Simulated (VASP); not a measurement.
# In2Al6As6P2: results and run times by method

The system is an interface cell of composition In2Al6As6P2. A run at the HSE06 level (16 atoms, 4×4×1 k mesh) finished in 23 min in VASP, on one NVIDIA H100 GPU and 4 MPI ranks on an AMD EPYC 7R13 (Zen 3).

Cell: 16 atoms, edges of 4.156, 4.156 and 22.219 Å, angles of 90°. Single points with forces, stress and fields on a grid, computed with VASP 6.6.1. Settings: plane waves to 400 eV with PAW (Al, As, In_d, P); no spin polarisation.

| Method | k mesh | Gap (eV) | Largest force (eV/Å) | Wall time | Hardware | Notes |
| --- | --- | --- | --- | --- | --- | --- |
| PBEsol | 6×6×1 | 1.07 | 0.021 | 3.4 min | 1 MPI rank, AMD EPYC (Zen 5) |  |
| HSE06 | 4×4×1 | 1.80 | 0.037 | 23 min | 1 × NVIDIA H100 + 4 MPI ranks, AMD EPYC 7R13 (Zen 3) | PRECFOCK = Fast |

No cost ratio is given, since the runs differ in hardware and settings. The time of HSE06 includes a first step with PBE, which took 59 s. A busy host probably lengthened the run of HSE06.

Each step of the HSE06 run was launched with `mpirun -np 4 vasp_std > vasp.out`.

Times are wall-clock times, each measured once on a host shared with other jobs, which makes it rough. Other jobs may have used the GPU too. Gaps lie between the cell's highest filled and lowest empty level on the k mesh. The results hold for the settings shown, and need not be converged.
